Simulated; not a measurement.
# What PBE and HSE06 cost for YAl47N48

The system is a supercell of composition YAl47N48. A run at the HSE06 level (96 atoms, 1×1×1 shifted k mesh) needed 4.4 min, on 7 threads of an Arm Neoverse V2. Every run below took under five minutes.

Cell: 96 atoms, edges of 9.341, 10.787 and 9.967 Å, angles of 90°, 10.46 Å³ per atom. Single points with forces, populations and analysis of states, computed with an electronic-structure code. Settings: a 1×1×1 shifted k mesh; no spin polarisation; symmetry off.
- LDA (plane waves to 420 eV with PAW): 4.1 s on one NVIDIA H100 GPU and 4 threads of an AMD EPYC 7R13 (Zen 3); gap 4.85 eV, largest force 0.052 eV/Å
- PBE (plane waves to 420 eV with PAW): 3.7 s on one NVIDIA H100 GPU and 4 threads of an AMD EPYC 7R13 (Zen 3); gap 4.90 eV, largest force 0.066 eV/Å
- r²SCAN (plane waves to 500 eV with PAW): 5.9 s on one NVIDIA H100 GPU and 4 threads of an AMD EPYC 7R13 (Zen 3); gap 5.52 eV, largest force 0.161 eV/Å
- HSE06 (plane waves to 420 eV with PAW): 4.4 min on 7 threads of an Arm Neoverse V2; gap 6.32 eV, largest force 0.092 eV/Å
- PBE0 (plane waves to 420 eV with PAW): 25 s on one NVIDIA H100 GPU and 4 threads of an AMD EPYC 7R13 (Zen 3); gap 7.07 eV, largest force 0.095 eV/Å

No ratio to PBE is drawn for r²SCAN, HSE06 or PBE0, because of different hardware or settings or a GPU on a shared host. The gap is 1.42 eV wider with HSE06 than with PBE.

Starting cell: 96 atoms, edges of 9.341, 10.787 and 9.967 Å, angles of 90°, 10.46 Å³ per atom. Its atoms' positions may differ from those above. Relaxation of the atoms, run with an electronic-structure code. Further output: populations and analysis of states. Settings: plane waves to 420 eV with PAW; a 1×1×1 shifted k mesh; no spin polarisation; symmetry off. HSE06 took 31 s on one NVIDIA GB300 GPU and 8 threads of an Arm Neoverse V2. Result: gap 6.33 eV.

The HSE06 (relaxation) run was launched with `dft run in.yaml --threads 8 --pin off --max-ram 118750MiB --runs-dir r --events-out ev --progress --plain --backend cuda --devices 0,`.

Each time is the wall time of a single run on a shared host, where other jobs can slow it. Other jobs may have used the GPU too. The program was a development build of December 2026, and later builds may differ in speed. Gaps lie between the cell's highest filled and lowest empty level on the k mesh. Results belong to these settings; their convergence is not shown here.
